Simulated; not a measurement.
How long does r²SCAN take for CoH4?

The system is a crystal of composition CoH4. A run at the r²SCAN level (5 atoms, 12×12×6 k mesh) finished in 8.2 s, on 1 thread of an Arm Neoverse V1. Every run below took under a minute.

Cell: 5 atoms, space group P4/mmm, edges of 2.550, 2.550 and 5.392 Å, angles of 90°, 7.01 Å³ per atom. Single points with forces and stress, run with an electronic-structure code. Settings: a 12×12×6 k mesh; no spin polarisation. Each one ran with 1 thread of an Arm Neoverse V1.

Method  Basis        Gap (eV)  Pressure (GPa)  Largest force (eV/Å)  Wall time  Notes
PBE     PAW, 420 eV  none      0.0             0.000                 48 s       also bands on a path, DOS, Bader charges, populations and fields on a grid
r²SCAN  PAW, 500 eV  none      −3.1            0.199                 8.2 s

No cost ratio is given, since the runs differ in settings.

The r²SCAN run was launched with:
    dft run input.yaml --threads 1 --pin off --max-ram 2560MiB --backend cpu --events-out ev --progress --plain --runs-dir out

Times are wall-clock times, each measured once on a shared host, where other jobs can slow it. The times of the program are those of a development build of December 2026. The results hold for the settings shown, and need not be converged.
